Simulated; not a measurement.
How long does r²SCAN take for AlBSnH5O?

AlBSnH5O (SMILES [BH3]->[Al]([OH])[SnH]) has 9 atoms, and is taken here as neutral and with spin multiplicity 2. A run at the r²SCAN-D4/def2-SVP level (97 basis functions) needed 5.4 s, on 2 threads of an Arm Neoverse V2. Every run below took under ten seconds.

Neighbour distances include: Al–Sn 2.69 Å, Al–O 1.66 Å, Al–B 2.10 Å, Sn–H 1.80 Å. Single points, computed with an electronic-structure code. Settings: unrestricted. Each one ran with 2 threads of an Arm Neoverse V2.

Method     Basis                    Energy (hartree)  Wall time  Notes
r²SCAN-D4  def2-SVP (97 functions)  −559.62615        5.4 s      no search from other starts; core potential
HF         STO-3G (51 functions)    −6303.34422       3.3 s

No cost ratio is given, since the runs differ in settings. ⟨S²⟩ of the unrestricted determinant reaches 0.92, against 0.75 for a pure spin state.

The r²SCAN-D4/def2-SVP run was launched with:
    dft run input.yaml --threads 2 --pin off --max-ram 4350MiB --events-out events.jsonl --progress --plain --runs-dir runs

Each time is the wall time of a single run on a shared host, where other jobs can slow it. The times of the program are those of a development build of December 2026. Unless noted, its times include a search for a lower state from other starts. The results hold for the settings shown, and need not be converged.
